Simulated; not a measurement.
# Timings for CH7NOSSi2: PBE and B3LYP

CH7NOSSi2 (SMILES OC1(S[SiH3])N[SiH2]1) has 13 atoms, and is taken here as neutral and with spin multiplicity 1. A geometry optimisation at the B3LYP-D4/STO-3G level (49 basis functions) finished in 58 s, on 1 thread of an Arm Neoverse V2. Every run below took under a minute.

Neighbour distances at the start include: Si–S 2.11 Å, C–S 1.70 Å, Si–N 1.68 Å, Si–C 1.88 Å. Geometry optimisations, run with an electronic-structure code. Settings: STO-3G (49 functions).
- PBE: 47 s on 1 thread of an Arm Neoverse V1; energy −1135.36325 hartree, dipole 1.49 D
- B3LYP-D4: 58 s on 1 thread of an Arm Neoverse V2; energy −1136.08763 hartree, dipole 1.74 D

No cost ratio is given, since the runs differ in hardware and settings.

The B3LYP-D4 run was launched with `dft run input.yaml --threads 1 --pin off --max-ram 2048MiB --backend cpu --events-out ev --progress --plain --runs-dir out`.

Each time is the wall time of a single run on a host shared with other jobs, which makes it rough. The program was a development build of December 2026, and later builds may differ in speed. Unless noted, its times include a search for a lower state from other starts. The results hold for the settings shown, and need not be converged.
